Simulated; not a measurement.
# C3H7AlGe at 11 levels of theory: results, times and hardware

C3H7AlGe (SMILES [CH3][Al]1[CH]=[C]1[GeH3]) has 12 atoms, and is taken here as neutral and with spin multiplicity 1. A run at the CCSD(T)/def2-TZVPP level (281 basis functions) finished in 6.1 min, on 4 threads of an Arm Neoverse V1. Every run below took under ten minutes.

Neighbour distances include: Ge–C 1.93 Å, Al–C 1.85 to 1.94 Å, C–C 1.37 Å, Ge–H 1.54 Å. Single points, run with an electronic-structure code. Each one ran with 4 threads of an Arm Neoverse V1.

| Method | Basis | Energy (hartree) | Correlation energy (hartree) | HOMO–LUMO gap (eV) | Dipole (D) | Wall time | Notes |
| --- | --- | --- | --- | --- | --- | --- | --- |
| LDA | def2-TZVPP (281 functions) | −2432.60439 | – | 3.55 | – | 1.9 s |  |
| BLYP-D4 | def2-TZVPP (281 functions) | −2437.95553 | – | 3.63 | – | 3.2 s |  |
| B97M-V | def2-TZVPP (281 functions) | −2437.50618 | – | 4.05 | – | 15 s |  |
| r²SCAN-D4 | def2-TZVPP (281 functions) | −2437.83446 | – | 4.05 | 2.61 | 8.0 s | also forces |
| BHLYP-D4 | def2-TZVPP (281 functions) | −2437.85681 | – | 7.22 | – | 5.5 s |  |
| HSE06-D4 | def2-TZVPP (281 functions) | −2437.40999 | – | 4.78 | – | 6.0 s |  |
| PBE0-D4 | def2-TZVPP (281 functions) | −2437.42330 | – | 5.54 | – | 5.5 s |  |
| PBE-QIDH | def2-TZVPP (281 functions) | −2436.98100 | – | – | – | 9.5 s | 17 frozen orbitals |
| MP2 | def2-QZVPP (540 functions) | −2436.11831 | −1.12177 | – | – | 39 s | 17 frozen orbitals |
| RPA@PBE | def2-TZVPP (281 functions) | −2436.24322 | −1.37031 | – | – | 9.5 s | 17 frozen orbitals |
| CCSD(T) | def2-TZVPP (281 functions) | −2435.84317 | −0.90053 | – | – | 6.1 min | 17 frozen orbitals |

At the same numerical settings on the same kind of machine, PBE-QIDH/def2-TZVPP took about 5.0 times as long as LDA/def2-TZVPP, RPA@PBE/def2-TZVPP about 5.0 times and CCSD(T)/def2-TZVPP about 190 times. No ratio to LDA/def2-TZVPP is drawn for r²SCAN-D4/def2-TZVPP or MP2/def2-QZVPP, since the runs differ in settings.

The CCSD(T)/def2-TZVPP run was launched with `dft run in.yaml --threads 4 --pin off --events-out ev --progress --plain --max-ram 10444MiB`.

Times are wall-clock times, each measured once on a shared host, where other jobs can slow it. The times of the program are those of a development build of December 2026. Unless noted, its times include a search for a lower state from other starts. Results belong to these settings; their convergence is not shown here.
